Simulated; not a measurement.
# How long does PBE0 take for CH3FMoO2S?

CH3FMoO2S has 9 atoms, and is taken here as neutral and with spin multiplicity 3, which need not be its ground state. A run at the PBE0/def2-SVPD level (174 basis functions) finished in 37 s, on 2 threads of an Arm Neoverse V2. Every run below took under a minute.

Neighbour distances include: Mo–S 2.11 Å, Mo–F 1.85 Å, Mo–O 1.67 to 1.82 Å, C–O 1.40 Å. Single point, run with an electronic-structure code. Settings: def2-SVPD (174 functions); unrestricted; core potential. PBE0 took 37 s on 2 threads of an Arm Neoverse V2. Result: energy −755.87788 hartree.

Another geometry was used too. Neighbour distances include: Mo–S 2.13 Å, Mo–F 1.85 Å, Mo–O 1.68 to 1.83 Å, C–O 1.41 Å. Single point, computed with an electronic-structure code. Settings: def2-SVP (120 functions); unrestricted; no search from other starts; core potential. r²SCAN-D4 took 10 s on 2 threads of an Arm Neoverse V2. Result: energy −756.20045 hartree.

The PBE0/def2-SVPD run was launched with `dft run input.yaml --threads 2 --pin off --max-ram 5220MiB --events-out events.jsonl --progress --plain --runs-dir runs`.

Each time is the wall time of a single run on a shared host, where other jobs can slow it. The times of the program are those of a development build of December 2026. Unless noted, its times include a search for a lower state from other starts. Results belong to these settings; their convergence is not shown here.
